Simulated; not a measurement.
# The cost of calculations on CH5NO2

CH5NO2 (SMILES O.[H]N=CO) has 9 atoms, and is taken here as neutral and with spin multiplicity 1. A run at the r²SCAN-D4/def2-SVP level (81 basis functions) took 4.8 s, on 1 thread of an AMD EPYC (Zen 3). Every run below took under ten seconds.

Neighbour distances include: C–O 1.33 Å, C–N 1.25 Å, O–H 0.96 to 0.97 Å, N–H 1.02 Å. No bond of normal length joins CH3NO and H2O, which come within 1.91 Å. Single points, computed with an electronic-structure code. Each run used 1 thread of an AMD EPYC (Zen 3).

| Method | Basis | Energy (hartree) | Wall time | Notes |
| --- | --- | --- | --- | --- |
| r²SCAN-D4 | def2-SVP (81 functions) | −245.97539 | 4.8 s | no search from other starts |
| HF | STO-3G (25 functions) | −241.63879 | 0.70 s |  |

No cost ratio is given, since the runs differ in settings.

The r²SCAN-D4/def2-SVP run was launched with `dft run input.yaml --threads 1 --pin off --max-ram 2610MiB --events-out events.jsonl --progress --plain --runs-dir runs`.

Times are wall-clock times, each measured once on a shared host, where other jobs can slow it. The program was a development build of December 2026, and later builds may differ in speed. Unless noted, its times include a search for a lower state from other starts. The results hold for the settings shown, and need not be converged.
